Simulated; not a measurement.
# Timings for BNH2S: r²SCAN and PBE0

BNH2S (SMILES NB=S) has 5 atoms, and is taken here as neutral and with spin multiplicity 3, which need not be its ground state. A run at the PBE0/def2-TZVPD level (138 basis functions) finished in 17 s, on 1 thread of an Arm Neoverse V1. Every run below took under a minute.

Neighbour distances: B–S 1.63 Å, B–N 1.38 Å, N–H 1.01 Å. Single point, computed with an electronic-structure code. Settings: def2-TZVPD (138 functions); unrestricted. PBE0 took 17 s on 1 thread of an Arm Neoverse V1. Result: energy −478.70205 hartree.

Another geometry was used too. Neighbour distances: B–S 1.61 Å, B–N 1.37 Å, N–H 1.01 Å. Single point, run with an electronic-structure code. Settings: def2-SVP (56 functions); unrestricted; no search from other starts. r²SCAN-D4 took 3.9 s on 1 thread of an Arm Neoverse V1. Result: energy −478.63202 hartree.

The PBE0/def2-TZVPD run was launched with `dft run input.yaml --threads 1 --pin off --max-ram 2610MiB --events-out events.jsonl --progress --plain --runs-dir runs`.

Times are wall-clock times, each measured once on a shared host, where other jobs can slow it. The program was a development build of December 2026, and later builds may differ in speed. Unless noted, its times include a search for a lower state from other starts. Results belong to these settings; their convergence is not shown here.
